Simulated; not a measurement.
# HgZnTe2 at 3 levels of theory: results, times and hardware

The system is a crystal of composition HgZnTe2. A run at the HSE06 level (4 atoms, 4×4×4 k mesh) finished in 7.2 min, on 2 threads of an Arm Neoverse N1.

Cell: 4 atoms, space group R3m, edges of 7.787 Å, angles of 33.4°, 31.92 Å³ per atom. Single points with forces and stress, run with an electronic-structure code. Settings: no spin polarisation.

| Method | Basis | k mesh | Gap (eV) | Pressure (GPa) | Largest force (eV/Å) | Wall time | Hardware | Notes |
| --- | --- | --- | --- | --- | --- | --- | --- | --- |
| PBE | PAW, 420 eV | 4×4×4 | none | 1.6 | 0.044 | 3.3 s | 4 threads, AMD EPYC 7R43 (Zen 3) | also fields on a grid |
| r²SCAN | PAW, 500 eV | 6×6×6 | 0.36 | 0.0 | 0.002 | 37 s | 2 threads, Arm Neoverse N1 | also bands on a path |
| HSE06 | PAW, 420 eV | 4×4×4 | 0.80 | 0.3 | 0.095 | 7.2 min | 2 threads, Arm Neoverse N1 | also bands on a path |

No ratio to PBE is drawn for r²SCAN or HSE06, since the runs differ in hardware and settings. HSE06 gives a gap of 0.80 eV where PBE gives none.

Starting cell: 4 atoms, space group R3m, edges of 7.871 Å, angles of 33.5°, 33.05 Å³ per atom. Relaxation of cell and atoms, run with an electronic-structure code. Settings: plane waves to 500 eV with PAW; a 6×6×6 k mesh; no spin polarisation. r²SCAN took 2.6 min on 2 threads of an Arm Neoverse N1. Result: relaxed volume 31.92 Å³/atom, gap 0.36 eV.

The HSE06 run was launched with `dft run input.yaml --threads 2 --pin off --max-ram 2211MiB --backend cpu --events-out ev --progress --plain --runs-dir out`.

Each time is the wall time of a single run on a shared host, where other jobs can slow it. The times of the program are those of a development build of December 2026. Gaps are read on the k mesh, which can miss the band edges. Results belong to these settings; their convergence is not shown here.
